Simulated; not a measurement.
Timings for AlH3ClF: PBE, CCSD(T) and more

AlH3ClF has 6 atoms, and is taken here as neutral and with spin multiplicity 1. A run at the CCSD(T)/def2-TZVPP level (157 basis functions) needed 11 s, on 2 threads of an Intel Xeon Platinum 8488C (Sapphire Rapids). Every run below took under a minute.

Neighbour distances: Al–Cl 2.18 Å, Al–F 2.03 Å, Al–H 1.57 Å, F–H 0.96 Å. Single points, computed with an electronic-structure code. Each one ran with 2 threads of an Intel Xeon Platinum 8488C (Sapphire Rapids).

Method     Basis                       Energy (hartree)  Correlation energy (hartree)  HOMO–LUMO gap (eV)  Wall time  Notes
BLYP-D4    def2-TZVPP (157 functions)  −804.40632        –                             –                   1.0 s
PBE-D4     def2-TZVPP (157 functions)  −803.98751        –                             –                   0.95 s
B97M-V     def2-TZVPP (157 functions)  −804.20394        –                             –                   3.1 s
r²SCAN-D4  def2-TZVPP (157 functions)  −804.31447        –                             –                   1.8 s
HF         STO-3G (26 functions)       −793.44759        –                             –                   0.10 s
B3LYP-D4   def2-TZVPP (157 functions)  −804.46206        –                             –                   1.4 s
PBE0-D4    def2-TZVPP (157 functions)  −804.05063        –                             7.95                1.4 s
ωB97M-V    def2-TZVPP (157 functions)  −804.34078        –                             –                   3.7 s
PBE-QIDH   def2-TZVPP (157 functions)  −803.86912        –                             –                   2.3 s      11 frozen orbitals
MP2        def2-QZVPP (287 functions)  −803.36756        −0.60351                      –                   6.5 s      11 frozen orbitals
RPA@PBE    def2-TZVPP (157 functions)  −803.60468        −0.90511                      –                   2.0 s      11 frozen orbitals
CCSD(T)    def2-TZVPP (157 functions)  −803.34059        −0.60160                      –                   11 s       11 frozen orbitals

On like hardware and at like settings, PBE-QIDH/def2-TZVPP took about 2.3 times as long as BLYP-D4/def2-TZVPP, RPA@PBE/def2-TZVPP about 2.0 times and CCSD(T)/def2-TZVPP about 11 times. No ratio to BLYP-D4/def2-TZVPP is drawn for MP2/def2-QZVPP, since the runs differ in settings.

The CCSD(T)/def2-TZVPP run was launched with:
    dft run in.yaml --threads 2 --pin off --events-out ev --progress --plain --max-ram 4352MiB

Each time is the wall time of a single run on a shared host, where other jobs can slow it. The program was a development build of December 2026, and later builds may differ in speed. Unless noted, its times include a search for a lower state from other starts. The results hold for the settings shown, and need not be converged.
